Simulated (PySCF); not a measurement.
# What BLYP and PBE0 cost for C7H7ClO

C7H7ClO (SMILES COC1=CC(=CCl)C=C1) has 16 atoms, and is taken here as neutral and with spin multiplicity 1. An NMR calculation at the PBE0/def2-SVPD level (246 basis functions) finished in 37 s in PySCF, on 1 thread of an Arm Neoverse V2.

Neighbour distances: C–Cl 1.71 Å, C–O 1.35 to 1.41 Å, C–C 1.34 to 1.46 Å, C–H 1.07 to 1.09 Å. NMR calculations, computed with PySCF 2.14.0 (with in-house routines). Settings: density fitting. Each run used 1 thread of an Arm Neoverse V2.
- BLYP (6-31++G**, 208 functions): 46 s; mean C shielding 76.0 ppm, mean H shielding 26.71 ppm, HOMO–LUMO gap 2.49 eV
- BHandHLYP (6-31G*, 144 functions; continuum solvent, methanol; also field gradients): 17 s; mean C shielding 80.0 ppm, mean H shielding 27.42 ppm, HOMO–LUMO gap 6.25 eV
- PBE0 (def2-SVPD, 246 functions): 37 s; mean C shielding 76.1 ppm, mean H shielding 26.62 ppm, HOMO–LUMO gap 4.29 eV

No ratio to BLYP/6-31++G** is drawn for BHandHLYP/6-31G* or PBE0/def2-SVPD, since the runs differ in settings.

Times are wall-clock times, each measured once on a host shared with other jobs, which makes it rough. The results hold for the settings shown, and need not be converged.
